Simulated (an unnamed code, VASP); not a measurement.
# How long does HSE06 take for Al16BN15?

The system is a supercell of composition Al16BN15. A run at the HSE06 level (32 atoms, 1×1×1 shifted k mesh) took 20 s in the unnamed code, on one NVIDIA H100 GPU and 2 threads of an AMD EPYC 7R13 (Zen 3), building on an earlier run.

Cell: 32 atoms, edges of 6.260, 6.260 and 10.036 Å, angles of 90°, 90° and 120°, 10.65 Å³ per atom. Single points with forces, computed with the unnamed code. Settings: a 1×1×1 shifted k mesh; no spin polarisation. Hardware for each run: one NVIDIA H100 GPU and 2 threads of an AMD EPYC 7R13 (Zen 3).

| Method | Basis | Gap (eV) | Largest force (eV/Å) | Wall time | Notes |
| --- | --- | --- | --- | --- | --- |
| PBE | PAW, 550 eV | 0.50 | 0.011 | 16 s |  |
| r²SCAN | PAW, 500 eV | 0.78 | 0.142 | 20 s |  |
| HSE06 | PAW, 420 eV | 1.61 | 0.268 | 20 s | started from an earlier run; also populations and analysis of states |

No ratio to PBE is drawn for r²SCAN or HSE06, since the runs differ in settings.

Another structure of this composition: 32 atoms, edges of 6.260, 6.260 and 10.035 Å, angles of 90°, 90° and 120°, 10.64 Å³ per atom. Single points with forces and stress, run with VASP 6.6.1. Settings: plane waves to 520 eV with PAW (Al, B, N); a 1×1×1 shifted k mesh; no spin polarisation.

| Method | Gap (eV) | Pressure (GPa) | Largest force (eV/Å) | Notes |
| --- | --- | --- | --- | --- |
| PBE | – | 3.9 | 0.012 | symmetry off |
| r²SCAN | 0.42 | −0.5 | 0.334 | also fields on a grid |
| HSE06 | 1.66 | −1.4 | 0.256 | PRECFOCK = Fast; symmetry off |

Each step of the HSE06 (VASP) run was launched with `mpirun -np 1 vasp_std > vasp.out`.

Times are wall-clock times, each measured once on a shared host, where other jobs can slow it. Other jobs may have used the GPU too. The unnamed code was a development build of December 2026, and later builds may differ in speed. Gaps lie between the cell's highest filled and lowest empty level on the k mesh. The 1×1×1 mesh is coarse, and a denser one would cost more. The results hold for the settings shown, and need not be converged.
